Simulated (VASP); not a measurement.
# What PBE and r²SCAN cost for LaRh3H2

The system is a crystal of composition LaRh3H2. A run at the r²SCAN level (6 atoms, 12×12×6 k mesh) needed 17 min in VASP, with 1 MPI rank on an Intel Xeon.

Cell: 6 atoms, space group P-3m1, edges of 4.431, 4.431 and 5.465 Å, angles of 90°, 90° and 120°, 15.49 Å³ per atom. Single points with forces and stress, computed with VASP 6.6.1. Settings: a 12×12×6 k mesh; no spin polarisation. Each one ran with 1 MPI rank on an Intel Xeon.

| Method | Basis | Gap (eV) | Pressure (GPa) | Largest force (eV/Å) | Wall time | Notes |
| --- | --- | --- | --- | --- | --- | --- |
| PBE | PAW (H, La, Rh_pv), 500 eV | none | −0.1 | 0.025 | 3.5 min | also fields on a grid |
| r²SCAN | PAW (H, La, Rh_pv), 550 eV | none | −2.1 | 0.148 | 17 min |  |

No ratio is drawn from the two times, since the runs differ in settings. The time of r²SCAN includes a first step with PBE, which took 4.9 min.

Each step of the r²SCAN run was launched with `mpirun -np 1 vasp_std > vasp.out`.

Each time is the wall time of a single run on a shared host, where other jobs can slow it. The results hold for the settings shown, and need not be converged.
